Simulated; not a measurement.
# How long does CCSD(T) take for AsP?

AsP has 2 atoms, and is taken here as neutral and with spin multiplicity 1. A run at the CCSD(T)/def2-QZVPP level (159 basis functions) took 10 s, on 1 thread of an Intel Xeon Platinum 8581C (Emerald Rapids). Every run below took under a minute.

Neighbour distances: As–P 1.99 Å. The geometry need not be a minimum. Single points, computed with an electronic-structure code.

| Method | Basis | Energy (hartree) | Correlation energy (hartree) | Wall time | Hardware | Notes |
| --- | --- | --- | --- | --- | --- | --- |
| PBE | cc-pVDZ (45 functions) | −2576.70861 | – | 1.1 s | 1 thread, AMD EPYC 7B13 (Zen 3) | unrestricted |
| r²SCAN | cc-pVDZ (45 functions) | −2577.15922 | – | 2.5 s | 1 thread, AMD EPYC 7B13 (Zen 3) | unrestricted |
| HF | cc-pVDZ (45 functions) | −2574.91542 | – | 1.6 s | 1 thread, AMD EPYC 7B13 (Zen 3) | unrestricted |
| B3LYP | cc-pVDZ (45 functions) | −2577.25533 | – | 1.3 s | 1 thread, AMD EPYC 7B13 (Zen 3) | unrestricted |
| PBE0 | cc-pVDZ (45 functions) | −2576.79397 | – | 1.4 s | 1 thread, AMD EPYC 7B13 (Zen 3) | unrestricted |
| ωB97M-V | cc-pVDZ (45 functions) | −2577.05500 | – | 4.6 s | 1 thread, AMD EPYC 7B13 (Zen 3) | unrestricted |
| B2PLYP | cc-pVDZ (45 functions) | −2576.65365 | – | 3.3 s | 1 thread, AMD EPYC 7B13 (Zen 3) | 19 frozen orbitals; unrestricted |
| MP2 | cc-pVDZ (45 functions) | −2575.08705 | −0.17162 | 1.4 s | 1 thread, AMD EPYC 7B13 (Zen 3) | 19 frozen orbitals; unrestricted |
| RPA@PBE | cc-pVDZ (45 functions) | −2575.23173 | −0.34979 | 1.1 s | 1 thread, AMD EPYC 7B13 (Zen 3) | 19 frozen orbitals; unrestricted |
| MRCISD+Q(2,2) | cc-pVDZ (45 functions) | −2575.14793 | – | 2.1 s | 1 thread, AMD EPYC 7B13 (Zen 3) | frozen core |
| CCSD(T) | cc-pVDZ (45 functions) | −2575.15058 | −0.24648 | 0.78 s | 1 thread, AMD EPYC 7B13 (Zen 3) | 19 frozen orbitals |
| CCSD(T) | def2-QZVPP (159 functions) | −2575.31490 | −0.31956 | 10 s | 1 thread, Intel Xeon Platinum 8581C (Emerald Rapids) | 19 frozen orbitals |
| CCSDT | cc-pVDZ (45 functions) | −2575.16787 | −0.26376 | 5.5 s | 1 thread, Intel Xeon at 2.6 GHz | 14 frozen orbitals |
| CCSDT(Q) | cc-pVDZ (45 functions) | −2575.15281 | −0.24870 | 2.3 s | 1 thread, AMD EPYC 7B13 (Zen 3) | 19 frozen orbitals |
| CCSDTQ | cc-pVDZ (45 functions) | −2575.15268 | −0.24858 | 40 s | 1 thread, AMD EPYC 7B13 (Zen 3) | 19 frozen orbitals |

With matching settings and hardware, CCSDTQ/cc-pVDZ took about 19 times as long as MRCISD+Q(2,2)/cc-pVDZ. No ratio to MRCISD+Q(2,2)/cc-pVDZ is drawn for CCSD(T)/cc-pVDZ, CCSD(T)/def2-QZVPP or CCSDT/cc-pVDZ, because of different hardware or settings or a very short run. ⟨S²⟩ of the unrestricted determinant reaches 0.83, against 0.00 for a pure spin state. CCSDTQ/cc-pVDZ lies 2.10 millihartree below CCSD(T)/cc-pVDZ.

Neighbour distances at the start: As–P 1.99 Å. Geometry optimisations, computed with an electronic-structure code.

| Method | Basis | Energy (hartree) | Correlation energy (hartree) | Dipole (D) | Wall time | Hardware | Notes |
| --- | --- | --- | --- | --- | --- | --- | --- |
| PBE-D4 | def2-TZVPP (90 functions) | −2576.74812 | – | 0.48 | 1.6 s | 2 threads, Intel Xeon 6975P-C (Granite Rapids) |  |
| r²SCAN-D4 | def2-TZVPP (90 functions) | −2577.19699 | – | 0.41 | 2.7 s | 2 threads, Intel Xeon 6975P-C (Granite Rapids) |  |
| PBE0-D4 | x2c-TZVPPall (90 functions) | −2602.55817 | – | 0.48 | 6.5 s | 2 threads, Intel Xeon at 2.6 GHz | scalar-relativistic |
| B2PLYP | def2-TZVPP (90 functions) | −2576.74625 | – | – | 7.1 s | 2 threads, Intel Xeon 6975P-C (Granite Rapids) | 14 frozen orbitals |
| MP2 | def2-TZVPP (90 functions) | −2575.33694 | −0.39887 | – | 26 s | 1 thread, Intel Xeon at 2.5 GHz (Skylake/Cascade Lake) | 14 frozen orbitals |
| CCSD(T) | cc-pV(T+d)Z | −2575.36156 | −0.37349 | – | 56 s | 2 threads, Arm Neoverse N1 | 14 frozen orbitals |

No ratio to PBE-D4/def2-TZVPP is drawn for the higher levels, because of different hardware or settings or possibly different numbers of steps.

The CCSD(T)/def2-QZVPP run was launched with `dft run in.yaml --threads 1 --pin off --events-out ev --progress --plain --max-ram 2393MiB`.

Times are wall-clock times, each measured once on a host shared with other jobs, which makes it rough. The times of the program are those of a development build of December 2026. Unless noted, its times include a search for a lower state from other starts. Results belong to these settings; their convergence is not shown here.
